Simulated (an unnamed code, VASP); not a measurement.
# What r²SCAN cost for Li3GaAs2

The system is a crystal of composition Li3GaAs2. A relaxation of cell and atoms at the r²SCAN+rVV10 level (6 atoms, 6×6×4 k mesh) finished in 33 s in the unnamed code, on 2 threads of an AMD EPYC 7R13 (Zen 3).

Starting cell: 6 atoms, space group P-3m1, edges of 4.337, 4.337 and 5.588 Å, angles of 90°, 90° and 120°, 15.17 Å³ per atom. Relaxation of cell and atoms, run with the unnamed code. Settings: plane waves to 500 eV with PAW; a 6×6×4 k mesh; no spin polarisation. r²SCAN+rVV10 took 33 s on 2 threads of an AMD EPYC 7R13 (Zen 3). Result: relaxed volume 15.34 Å³/atom, no gap.

Another cell: 12 atoms, edges of 4.784, 9.565 and 5.622 Å, angles of 103.9°, 75.8° and 131.4°, 15.50 Å³ per atom. Single point with forces and stress, computed with VASP 6.6.1. Settings: plane waves to 750 eV with PAW (As, Ga_d, Li_sv); a 6×6×4 k mesh; no spin polarisation; PBEsol. Result: no gap, pressure 0.1 GPa, largest force 0.011 eV/Å.

The r²SCAN+rVV10 run was launched with `dft run input.yaml --threads 2 --pin off --max-ram 20275MiB --backend cpu --events-out ev --progress --plain --runs-dir out`.

Each time is the wall time of a single run on a shared host, where other jobs can slow it. The times of the unnamed code are those of a development build of December 2026. Results belong to these settings; their convergence is not shown here.
